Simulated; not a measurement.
What PBE and r²SCAN cost for Cs4MnSb2Cl12

The system is a periodic cell of composition Cs4MnSb2Cl12. A run at the r²SCAN level (19 atoms, 4×4×3 k mesh) finished in 13 min, on 2 threads of an Arm Neoverse N1.

Cell: 19 atoms, edges of 7.683, 7.683 and 13.189 Å, angles of 106.8°, 106.8° and 60°, 33.44 Å³ per atom. Single points with forces, stress, populations and field gradients, run with an electronic-structure code. Settings: a 4×4×3 k mesh; spin-polarised. Each one ran with 2 threads of an Arm Neoverse N1.

Method  Basis        Gap (eV)  Pressure (GPa)  Largest force (eV/Å)  Net moment (μB)  Wall time  Notes
PBE     PAW, 420 eV  2.00      0.0             0.024                 5.00             6.1 min    also fields on a grid
r²SCAN  PAW, 500 eV  2.49      −0.9            0.260                 5.00             13 min

No cost ratio is given, since the runs differ in settings.

The r²SCAN run was launched with:
    dft run input.yaml --threads 2 --pin off --max-ram 5120MiB --backend cpu --events-out ev --progress --plain --runs-dir out

Each time is the wall time of a single run on a shared host, where other jobs can slow it. The program was a development build of December 2026, and later builds may differ in speed. With spin, its times can include a search for a lower state. Gaps are read on the k mesh, which can miss the band edges. Results belong to these settings; their convergence is not shown here.
